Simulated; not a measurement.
What PBE and CCSD(T) cost for AlBH

AlBH has 3 atoms, and is taken here with a charge of +1 and with spin multiplicity 3, which need not be its ground state. A run at the CCSD(T)/def2-QZVPP level (157 basis functions) finished in 12 s, on 4 threads of an Arm Neoverse V2. Every run below took under a minute.

Neighbour distances: Al–B 1.94 Å, B–H 1.19 Å. Single points, run with an electronic-structure code.

Method         Basis                       Energy (hartree)  Correlation energy (hartree)  Wall time  Hardware                    Notes
PBE            6-31G (24 functions)        −267.23184        –                             1.6 s      1 thread, Arm Neoverse V2   unrestricted
B97M-V         6-31G (24 functions)        −267.36366        –                             8.0 s      1 thread, Arm Neoverse V2   unrestricted
r²SCAN         6-31G (24 functions)        −267.36758        –                             3.5 s      1 thread, Arm Neoverse V2   unrestricted
HF             6-31G (24 functions)        −266.77736        –                             0.15 s     1 thread, Arm Neoverse V2   unrestricted
B3LYP          6-31G (24 functions)        −267.43930        –                             1.8 s      1 thread, Arm Neoverse V2   unrestricted
PBE0           6-31G (24 functions)        −267.26249        –                             1.3 s      1 thread, Arm Neoverse V2   unrestricted
ωB97M-V        6-31G (24 functions)        −267.38303        –                             3.5 s      1 thread, Arm Neoverse V2   unrestricted
B2PLYP         6-31G (24 functions)        −267.25464        –                             1.8 s      1 thread, Arm Neoverse V2   6 frozen orbitals; unrestricted
MP2            6-31G (24 functions)        −266.82870        −0.05134                      0.33 s     1 thread, Arm Neoverse V2   no frozen orbitals; unrestricted
RPA@PBE        6-31G (24 functions)        −266.89501        −0.12772                      2.3 s      1 thread, Arm Neoverse V2   6 frozen orbitals; unrestricted
MRCISD+Q(6,4)  6-31G (24 functions)        −266.84920        –                             0.64 s     1 thread, Arm Neoverse V2   restricted open-shell
CCSD(T)        6-31G (24 functions)        −266.84547        −0.06811                      0.55 s     1 thread, Arm Neoverse V2   6 frozen orbitals; unrestricted
CCSD(T)        def2-QZVPP (157 functions)  −266.95732        −0.12645                      12 s       4 threads, Arm Neoverse V2  6 frozen orbitals; unrestricted
CCSDT(Q)       6-31G (24 functions)        −266.84620        −0.06884                      1.5 s      1 thread, Arm Neoverse V2   6 frozen orbitals; unrestricted
CCSDTQ         6-31G (24 functions)        −266.84622        −0.06886                      7.0 s      1 thread, Arm Neoverse V2   6 frozen orbitals; unrestricted
full CI        6-31G (24 functions)        −266.84621        –                             1.3 s      1 thread, Arm Neoverse V2   6 frozen orbitals; restricted open-shell

No ratio to PBE/6-31G is drawn for the higher levels, because of different hardware or settings or searches for a lower state. CCSDTQ/6-31G lies 0.75 millihartree below CCSD(T)/6-31G.

Another geometry was used too. Neighbour distances: Al–B 2.12 Å, B–H 1.20 Å. Single points, run with an electronic-structure code.

Method   Basis                   Energy (hartree)  Wall time  Hardware                                           Notes
PBE      cc-pVTZ (78 functions)  −267.27783        16 s       1 thread, Arm Neoverse V1                          unrestricted
full CI  cc-pVDZ (37 functions)  −266.92345        6.5 s      1 × NVIDIA H100 + 1 thread, AMD EPYC 7R13 (Zen 3)  6 frozen orbitals; restricted open-shell

No cost ratio is given, since the runs differ in hardware and settings.

The CCSD(T)/def2-QZVPP run was launched with:
    dft run in.yaml --threads 4 --pin off --events-out ev --progress --plain --max-ram 9574MiB

Times are wall-clock times, each measured once on a shared host, where other jobs can slow it. Other jobs may have used the GPU too. The program was a development build of December 2026, and later builds may differ in speed. Unless noted, its times include a search for a lower state from other starts. The results hold for the settings shown, and need not be converged.
